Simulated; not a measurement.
# CHPS: results and run times by method

CHPS (SMILES P#CS) has 4 atoms, and is taken here as neutral and with spin multiplicity 1. A run at the CCSD(T)/def2-TZVPP level (129 basis functions) needed 5.7 s, on 2 threads of an Arm Neoverse V2.

Neighbour distances: C–S 1.67 Å, C–P 1.55 Å, S–H 1.35 Å. Single points, computed with an electronic-structure code. Each one ran with 2 threads of an Arm Neoverse V2.
- PBE0 (def2-TZVPD, 135 functions; also forces): 1.6 s; energy −777.91786 hartree, HOMO–LUMO gap 5.00 eV, dipole 1.16 D
- CCSD(T) (def2-TZVPP, 129 functions; 11 frozen orbitals): 5.7 s; energy −777.22158 hartree, correlation energy −0.52458 hartree

No ratio is drawn from the two times, since the runs differ in settings.

Another geometry was used too. Neighbour distances: C–S 1.68 Å, C–P 1.56 Å, S–H 1.34 Å. Single point, computed with an electronic-structure code. Settings: def2-SVP (55 functions); no search from other starts. r²SCAN-D4 took 0.62 s on 2 threads of an Arm Neoverse V2. Result: energy −777.86212 hartree.

The CCSD(T)/def2-TZVPP run was launched with `dft run input.yaml --threads 2 --pin off --max-ram 4350MiB --events-out events.jsonl --progress --plain --runs-dir runs`.

Each time is the wall time of a single run on a shared host, where other jobs can slow it. The times of the program are those of a development build of December 2026. Unless noted, its times include a search for a lower state from other starts. The results hold for the settings shown, and need not be converged.
